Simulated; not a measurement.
# Timings for CH5GeLi: HF and r²SCAN

CH5GeLi has 8 atoms, and is taken here as neutral and with spin multiplicity 1. A run at the r²SCAN-D4/def2-SVP level (80 basis functions) finished in 3.0 s, on 1 thread of an Arm Neoverse V1.

Neighbour distances include: Ge–C 2.01 Å, Li–Ge 2.63 Å, Li–C 2.32 Å, Ge–H 1.63 Å. Single points, run with an electronic-structure code. Each run used 1 thread of an Arm Neoverse V1.

| Method | Basis | Energy (hartree) | Wall time | Notes |
| --- | --- | --- | --- | --- |
| r²SCAN-D4 | def2-SVP (80 functions) | −2125.19356 | 3.0 s | no search from other starts |
| HF | STO-3G (33 functions) | −2099.30350 | 0.20 s |  |

No ratio is drawn from the two times, since the runs differ in settings.

The r²SCAN-D4/def2-SVP run was launched with `dft run input.yaml --threads 1 --pin off --max-ram 2610MiB --events-out events.jsonl --progress --plain --runs-dir runs`.

Each time is the wall time of a single run on a host shared with other jobs, which makes it rough. The times of the program are those of a development build of December 2026. Unless noted, its times include a search for a lower state from other starts. Results belong to these settings; their convergence is not shown here.
